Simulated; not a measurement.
VZn31Se32: results and run times by method

The system is a supercell of composition VZn31Se32. A run at the HSE06 level (64 atoms, 1×1×1 shifted k mesh) finished in 94 s, on one NVIDIA GB200 GPU and 8 threads of an Arm Neoverse V2. Every run below took under five minutes.

Cell: 64 atoms, edges of 11.267 Å, angles of 90°, 22.35 Å³ per atom. Single point with forces, populations and analysis of states, computed with an electronic-structure code. Settings: plane waves to 420 eV with PAW; a 1×1×1 shifted k mesh; spin-polarised; symmetry off. HSE06 took 94 s on one NVIDIA GB200 GPU and 8 threads of an Arm Neoverse V2. Result: largest force 0.420 eV/Å.

At one k point in this cell, the results of HSE06 may be off.

Starting cell: 64 atoms, edges of 11.267 Å, angles of 90°, 22.35 Å³ per atom. Its atoms' positions may differ from those above. Relaxation of the atoms, computed with an electronic-structure code. Further output: populations. Settings: plane waves to 420 eV with PAW; a 1×1×1 shifted k mesh; spin-polarised; symmetry off. PBEsol took 8.0 s on one NVIDIA GB200 GPU and 8 threads of an Arm Neoverse V2. Result: gap 0.44 eV, net moment 3.00 μB.

The HSE06 run was launched with:
    dft run in.yaml --threads 8 --pin off --max-ram 118750MiB --runs-dir r --events-out ev --progress --plain --backend cuda --devices 0, --max-vram 170GiB

Each time is the wall time of a single run on a host shared with other jobs, which makes it rough. Other jobs may have used the GPU too. The times of the program are those of a development build of December 2026. With spin, its times can include a search for a lower state. Gaps lie between the cell's highest filled and lowest empty level on the k mesh. The results hold for the settings shown, and need not be converged.
